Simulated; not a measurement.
# The cost of calculations on C4H12BNS

C4H12BNS (SMILES CCC(C)SBN) has 19 atoms, and is taken here as neutral and with spin multiplicity 1. A run at the CCSD(T)/def2-SVP level (162 basis functions) needed 52 s, on 4 threads of an Arm Neoverse V2. Every run below took under a minute.

Neighbour distances include: C–S 1.86 Å, B–S 1.81 Å, C–C 1.52 to 1.53 Å, B–N 1.40 Å. Single points, run with an electronic-structure code. Each one ran with 4 threads of an Arm Neoverse V2.
- MP2 (def2-TZVPP, 396 functions; 11 frozen orbitals): 13 s; energy −636.49935 hartree, correlation energy −1.20101 hartree
- CCSD(T) (def2-SVP, 162 functions; 11 frozen orbitals): 52 s; energy −635.98942 hartree, correlation energy −1.08874 hartree

No ratio is drawn from the two times, since the runs differ in settings.

Another geometry was used too. Neighbour distances include: C–S 1.85 Å, B–S 1.80 Å, C–C 1.52 to 1.53 Å, B–N 1.38 Å. Single point, run with an electronic-structure code. Settings: def2-SVP (162 functions); no search from other starts. r²SCAN-D4 took 2.5 s on 4 threads of an Arm Neoverse V2. Result: energy −637.04538 hartree.

The CCSD(T)/def2-SVP run was launched with `dft run input.yaml --threads 4 --pin off --max-ram 7830MiB --events-out events.jsonl --progress --plain --runs-dir runs`.

Each time is the wall time of a single run on a shared host, where other jobs can slow it. The times of the program are those of a development build of December 2026. Unless noted, its times include a search for a lower state from other starts. The results hold for the settings shown, and need not be converged.
